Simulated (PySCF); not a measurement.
# Timings for C3H6BF3Si: BP86 and PBE0

C3H6BF3Si (SMILES BC(=C)[Si](F)(F)CF) has 14 atoms, and is taken here as neutral and with spin multiplicity 1. An NMR calculation at the PBE0/pcSseg-1 level (173 basis functions) needed 63 s in PySCF, on 1 thread of an Intel Xeon at 2.5 GHz.

Neighbour distances include: Si–F 1.61 Å, Si–C 1.88 to 1.91 Å, C–F 1.38 Å, C–C 1.34 Å. NMR calculation with field gradients, computed with PySCF 2.14.0 (with in-house routines). Settings: pcSseg-1 (173 functions); density fitting. PBE0 took 63 s on 1 thread of an Intel Xeon at 2.5 GHz. Result: mean C shielding 52.5 ppm, mean H shielding 25.11 ppm, HOMO–LUMO gap 5.95 eV.

Neighbour distances include: Si–F 1.61 Å, Si–C 1.88 to 1.91 Å, C–F 1.38 Å, C–C 1.34 Å. NMR calculation, run with PySCF 2.14.0 (with in-house routines). Settings: pcSseg-1 (173 functions); density fitting. BP86 took 24 s on 1 thread of an Arm Neoverse V2. Result: mean C shielding 46.1 ppm, mean H shielding 25.01 ppm, HOMO–LUMO gap 3.58 eV.

Times are wall-clock times, each measured once on a host shared with other jobs, which makes it rough. Results belong to these settings; their convergence is not shown here.
